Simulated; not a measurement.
# The cost of calculations on La2O3

The system is a periodic cell of composition La2O3. A run at the HSE06 level (45 atoms, 1×1×2 k mesh) needed 1.7 min, on 8 threads of an AMD EPYC 7R13 (Zen 3).

Cell: 45 atoms, space group P-3m1, edges of 11.822, 11.822 and 6.188 Å, angles of 90°, 90° and 120°, 16.64 Å³ per atom. Single points with forces, run with an electronic-structure code. Settings: plane waves to 420 eV with PAW (an earlier set); a 1×1×2 k mesh; no spin polarisation.

| Method | Gap (eV) | Largest force (eV/Å) | Wall time | Hardware |
| --- | --- | --- | --- | --- |
| PBE | 3.92 | 0.021 | 8.4 s | 8 threads, Arm Neoverse V2 |
| HSE06 | 5.35 | 0.175 | 1.7 min | 8 threads, AMD EPYC 7R13 (Zen 3) |
| HSE06 | 5.35 | 0.175 | 30 s | 1 × NVIDIA H100 + 4 threads, AMD EPYC 7R13 (Zen 3) |

No ratio to PBE is drawn for HSE06 (CPU) or HSE06 (GPU), since the runs differ in hardware and settings. The gap is 1.43 eV wider with HSE06 (CPU) than with PBE.

The HSE06 (CPU) run was launched with `dft run input.yaml --threads 8 --pin off --max-ram 19783MiB --backend cpu --events-out ev --progress --plain --runs-dir out`.

Times are wall-clock times, each measured once on a host shared with other jobs, which makes it rough. Other jobs may have used the GPU too. The program was a development build of December 2026, and later builds may differ in speed. Gaps are read on the k mesh, which can miss the band edges. Results belong to these settings; their convergence is not shown here.
